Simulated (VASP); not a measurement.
# Sr2La6Al8O24 at 2 levels of theory: results, times and hardware

The system is a supercell of composition Sr2La6Al8O24. A run at the r²SCAN level (40 atoms, 1×1×1 shifted k mesh) finished in 3.4 min in VASP, on one NVIDIA H100 GPU and 1 MPI rank on an AMD EPYC 7R13 (Zen 3). Every run below took under five minutes.

Cell: 40 atoms, edges of 7.544 Å, angles of 90°, 10.73 Å³ per atom. Single points with forces and stress, computed with VASP 6.6.1. Settings: a 1×1×1 shifted k mesh; no spin polarisation; symmetry off. Each one ran with one NVIDIA H100 GPU and 1 MPI rank on an AMD EPYC 7R13 (Zen 3).

| Method | Basis | Pressure (GPa) | Largest force (eV/Å) | Wall time |
| --- | --- | --- | --- | --- |
| PBEsol | PAW (Al, La, O, Sr_sv), 520 eV | 10.0 | 10.328 | 58 s |
| r²SCAN | PAW (Al, La, O, Sr_sv), 580 eV | 12.0 | 10.655 | 3.4 min |

No ratio is drawn from the two times, since the runs differ in settings. The forces show that the atoms are well away from equilibrium. The time of r²SCAN includes a first step with PBE, which took 46 s.

Each step of the r²SCAN run was launched with `mpirun -np 1 vasp_std > vasp.out`.

Times are wall-clock times, each measured once on a shared host, where other jobs can slow it. Other jobs may have used the GPU too. The 1×1×1 mesh is coarse, and a denser one would cost more. The results hold for the settings shown, and need not be converged.
